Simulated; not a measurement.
# Timings for HfAlH2O3Cl3: PBE, CCSD(T) and more

HfAlH2O3Cl3 has 10 atoms, and is taken here as neutral and with spin multiplicity 1. A run at the CCSD(T)/def2-TZVPP level finished in 4.6 min, on 8 threads of an Intel Xeon 6975P-C (Granite Rapids). Every run below took under five minutes.

Neighbour distances include: Hf–Cl 2.35 Å, Hf–Al 3.62 Å, Hf–O 1.89 Å, Al–O 1.68 to 1.73 Å. Single points, computed with an electronic-structure code. Settings: def2-TZVPP; core potential. Each run used 8 threads of an Intel Xeon 6975P-C (Granite Rapids).

| Method | Energy (hartree) | Dipole (D) | Wall time | Notes |
| --- | --- | --- | --- | --- |
| LDA | −1891.37511 | 0.77 | 1.9 s | also forces |
| PBE-D4 | −1897.68911 | 0.86 | 2.1 s | also forces |
| B97M-V | −1898.12582 | 0.80 | 6.7 s | also forces |
| r²SCAN-D4 | −1898.40841 | 0.79 | 3.6 s | also forces |
| B3LYP-D4 | −1898.69863 | 0.65 | 5.0 s | also forces |
| PBE0-D4 | −1897.78391 | 0.68 | 5.2 s | also forces |
| ωB97M-V | −1898.38522 | 0.63 | 9.2 s | also forces |
| PBE-QIDH | −1897.33749 | – | 5.7 s |  |
| MP2 | −1896.00598 | – | 4.1 s |  |
| CCSD(T) | −1896.11399 | – | 4.6 min |  |

At the same numerical settings on the same kind of machine, r²SCAN-D4 took about 1.7 times as long as PBE-D4, and ωB97M-V about 4.3 times. No ratio to PBE-D4 is drawn for PBE-QIDH, MP2 or CCSD(T), since the runs differ in settings.

The CCSD(T) run was launched with `dft run input.yaml --threads 8 --pin off --max-ram 18432MiB --backend cpu --events-out ev --progress --plain --runs-dir out`.

Each time is the wall time of a single run on a host shared with other jobs, which makes it rough. The times of the program are those of a development build of December 2026. Unless noted, its times include a search for a lower state from other starts. Results belong to these settings; their convergence is not shown here.
